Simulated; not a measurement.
# BPNH: results and run times by method

BPNH has 4 atoms, and is taken here as neutral and with spin multiplicity 1. A run at the CCSDT(Q)/cc-pVDZ level (51 basis functions) needed 20 s, on 1 thread of an Arm Neoverse V1. Every run below took under a minute.

Neighbour distances: P–N 1.63 Å, B–P 2.08 Å, B–N 1.45 Å, N–H 1.01 Å. Single points, computed with an electronic-structure code. Each run used 1 thread of an Arm Neoverse V1.

| Method | Basis | Energy (hartree) | Correlation energy (hartree) | Dipole (D) | Wall time | Notes |
| --- | --- | --- | --- | --- | --- | --- |
| PBE | cc-pVDZ (51 functions) | −421.17665 | – | – | 14 s | unrestricted |
| B97M-V | cc-pVDZ (51 functions) | −421.35176 | – | – | 44 s | unrestricted |
| r²SCAN | cc-pVDZ (51 functions) | −421.36113 | – | 2.96 | 39 s | unrestricted; also forces |
| HF | cc-pVDZ (51 functions) | −420.35107 | – | – | 2.0 s | unrestricted |
| B3LYP | cc-pVDZ (51 functions) | −421.45305 | – | – | 11 s | unrestricted |
| BHLYP | cc-pVDZ (51 functions) | −421.38405 | – | – | 6.5 s | unrestricted |
| PBE0 | cc-pVDZ (51 functions) | −421.20507 | – | 3.62 | 16 s | unrestricted; also forces |
| B2PLYP | cc-pVDZ (51 functions) | −421.21285 | – | – | 14 s | 7 frozen orbitals; unrestricted |
| MP2 | def2-SVP (51 functions) | −420.49546 | −0.33792 | – | 0.72 s | 7 frozen orbitals |
| RPA@PBE | cc-pVDZ (51 functions) | −420.87519 | −0.57130 | – | 18 s | 7 frozen orbitals; unrestricted |
| CCSD(T) | cc-pVDZ (51 functions) | −420.72237 | −0.38731 | – | 2.9 s | 7 frozen orbitals; also forces |
| CCSDT(Q) | cc-pVDZ (51 functions) | −420.72507 | −0.39001 | – | 20 s | 7 frozen orbitals |

No ratio to PBE/cc-pVDZ is drawn for the higher levels, because of different settings or searches for a lower state. ⟨S²⟩ of the unrestricted determinant reaches 1.10, against 0.00 for a pure spin state. CCSDT(Q)/cc-pVDZ lies 2.70 millihartree below CCSD(T)/cc-pVDZ.

Another geometry was used too. Neighbour distances: P–N 1.61 Å, B–P 2.08 Å, B–N 1.43 Å, N–H 0.97 Å. The geometry need not be a minimum. Single points, computed with an electronic-structure code. Each run used 1 thread of an Arm Neoverse V1.

| Method | Basis | Energy (hartree) | Wall time | Notes |
| --- | --- | --- | --- | --- |
| PBE | cc-pVDZ (51 functions) | −421.17217 | 6.5 s | unrestricted |
| FIC-NEVPT4(SD)(6,6) | STO-3G (20 functions) | −415.59937 | 1.9 s | frozen core |

No cost ratio is given, since the runs differ in settings. ⟨S²⟩ of the unrestricted determinant reaches 0.53, against 0.00 for a pure spin state.

The CCSDT(Q)/cc-pVDZ run was launched with `dft run in.yaml --threads 1 --pin off --events-out ev --progress --plain --max-ram 2393MiB`.

Times are wall-clock times, each measured once on a shared host, where other jobs can slow it. The times of the program are those of a development build of December 2026. Unless noted, its times include a search for a lower state from other starts. The results hold for the settings shown, and need not be converged.
